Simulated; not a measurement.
# What PBE and r²SCAN cost for MgZr2O3

The system is a crystal of composition MgZr2O3. A run at the r²SCAN level (12 atoms, 8×8×6 k mesh) needed 2.1 min, on 1 thread of an Intel Xeon at 2.7 GHz.

Cell: 12 atoms, space group C2/m, edges of 5.366, 5.366 and 5.761 Å, angles of 98.8°, 98.8° and 120°, 11.39 Å³ per atom. Single points with forces and stress, run with an electronic-structure code. Settings: an 8×8×6 k mesh; no spin polarisation. Hardware for each run: 1 thread of an Intel Xeon at 2.7 GHz.
- PBE (plane waves to 420 eV with PAW; also bands on a path, DOS, populations and fields on a grid): 3.5 min; no gap, pressure 0.0 GPa, largest force 0.005 eV/Å
- r²SCAN (plane waves to 500 eV with PAW): 2.1 min; no gap, pressure −3.5 GPa, largest force 0.282 eV/Å

No ratio is drawn from the two times, since the runs differ in settings.

The r²SCAN run was launched with `dft run input.yaml --threads 1 --pin off --max-ram 2560MiB --backend cpu --events-out ev --progress --plain --runs-dir out`.

Each time is the wall time of a single run on a shared host, where other jobs can slow it. The times of the program are those of a development build of December 2026. The results hold for the settings shown, and need not be converged.
